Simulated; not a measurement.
# Timings for C8H8O2RuS: PBE, CCSD(T) and more

C8H8O2RuS has 20 atoms, and is taken here as neutral and with spin multiplicity 3, which need not be its ground state. A run at the CCSD(T)/def2-SVP level (229 basis functions) finished in 37 s, on one NVIDIA H100 GPU and 2 threads of an AMD EPYC 7R13 (Zen 3), building on an earlier run. Every run below took under a minute.

Neighbour distances include: Ru–S 2.41 Å, Ru–C 1.87 to 2.66 Å, C–O 1.17 Å, C–C 1.41 to 1.49 Å. Single points, run with an electronic-structure code. Settings: unrestricted; no search from other starts. Each one ran with one NVIDIA H100 GPU and 2 threads of an AMD EPYC 7R13 (Zen 3).

| Method | Basis | Energy (hartree) | Correlation energy (hartree) | Wall time | Notes |
| --- | --- | --- | --- | --- | --- |
| BLYP-D4 | def2-TZVP (435 functions) | −953.35397 | – | 9.5 s | density fitting; core potential; started from an earlier run |
| PBE-D4 | def2-TZVP (435 functions) | −952.81705 | – | 4.7 s | density fitting; core potential; started from an earlier run |
| r²SCAN-D4 | def2-TZVP (435 functions) | −953.25062 | – | 7.5 s | density fitting; core potential; started from an earlier run |
| HF | STO-3G (94 functions) | −5242.48875 | – | 5.5 s |  |
| BHLYP-D4 | def2-TZVP (435 functions) | −953.04658 | – | 9.5 s | density fitting; core potential; started from an earlier run |
| LC-ωPBE | def2-TZVP (435 functions) | −953.00873 | – | 10 s | density fitting; core potential; started from an earlier run |
| PBE0-D4 | def2-TZVP (435 functions) | −952.79382 | – | 9.5 s | density fitting; core potential; started from an earlier run |
| MP2 | def2-TZVP (435 functions) | −951.61482 | −2.47945 | 6.5 s | 15 frozen orbitals; core potential; started from an earlier run |
| RPA@PBE | def2-TZVP (435 functions) | −952.68320 | −3.72011 | 8.5 s | 15 frozen orbitals; core potential; started from an earlier run |
| CCSD(T) | def2-SVP (229 functions) | −950.59439 | −2.14452 | 37 s | 15 frozen orbitals; core potential; started from an earlier run |

No ratio to PBE-D4/def2-TZVP is drawn for the higher levels, because of different settings or a start from an earlier run.

The CCSD(T)/def2-SVP run was launched with `dft run in.yaml --threads 2 --pin off --events-out ev --progress --plain --max-ram 32768MiB --backend cuda --devices 0, --max-vram 18GiB`.

Each time is the wall time of a single run on a host shared with other jobs, which makes it rough. Other jobs may have used the GPU too. The program was a development build of December 2026, and later builds may differ in speed. The results hold for the settings shown, and need not be converged.
